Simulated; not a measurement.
# C2H6KSn at 2 levels of theory: results, times and hardware

C2H6KSn has 10 atoms, and is taken here as neutral and with spin multiplicity 2. A run at the r²SCAN-D4/def2-SVP level (108 basis functions) finished in 4.8 s, on 2 threads of an Intel Xeon at 2.7 GHz. Every run below took under ten seconds.

Neighbour distances include: K–Sn 3.25 Å, Sn–C 2.48 Å, K–C 3.39 Å, C–C 1.39 Å. Single points, computed with an electronic-structure code. Settings: unrestricted. Each run used 2 threads of an Intel Xeon at 2.7 GHz.

| Method | Basis | Energy (hartree) | Wall time | Notes |
| --- | --- | --- | --- | --- |
| r²SCAN-D4 | def2-SVP (108 functions) | −893.84545 | 4.8 s | no search from other starts; core potential |
| HF | STO-3G (56 functions) | −6634.55966 | 1.2 s |  |

No ratio is drawn from the two times, since the runs differ in settings.

The r²SCAN-D4/def2-SVP run was launched with `dft run input.yaml --threads 2 --pin off --max-ram 4350MiB --events-out events.jsonl --progress --plain --runs-dir runs`.

Each time is the wall time of a single run on a host shared with other jobs, which makes it rough. The program was a development build of December 2026, and later builds may differ in speed. Unless noted, its times include a search for a lower state from other starts. Results belong to these settings; their convergence is not shown here.
